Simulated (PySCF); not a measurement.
Timings for BPH3: HF, CCSD(T) and more

BPH3 (SMILES B[PH-]) has 5 atoms, and is taken here with a charge of −1 and with spin multiplicity 1. A run at the CCSD(T)/ma-def2-TZVP level (94 basis functions) took 10 s in PySCF, on 1 thread of an Arm Neoverse V2. Every run below took under a minute.

Neighbour distances: B–P 1.82 Å, P–H 1.44 Å, B–H 1.23 Å. Single points, computed with PySCF 2.14.0 (with in-house routines). Settings: ma-def2-TZVP (94 functions). Hardware for each run: 1 thread of an Arm Neoverse V2.

Method   Energy (hartree)  Correlation energy (hartree)  HOMO–LUMO gap (eV)  Wall time  Notes
HF       −367.17963        –                             6.46                0.23 s     density fitting
M06-2X   −368.00276        –                             4.68                1.9 s      density fitting
MP2      −367.44870        −0.26906                      –                   1.0 s      6 frozen orbitals
CCSD(T)  −367.49737        −0.31773                      –                   10 s       6 frozen orbitals

No ratio to HF is drawn for M06-2X, MP2 or CCSD(T), since the runs differ in settings. MP2 gives 85 % of the correlation energy of CCSD(T).

Each time is the wall time of a single run on a host shared with other jobs, which makes it rough. The results hold for the settings shown, and need not be converged.
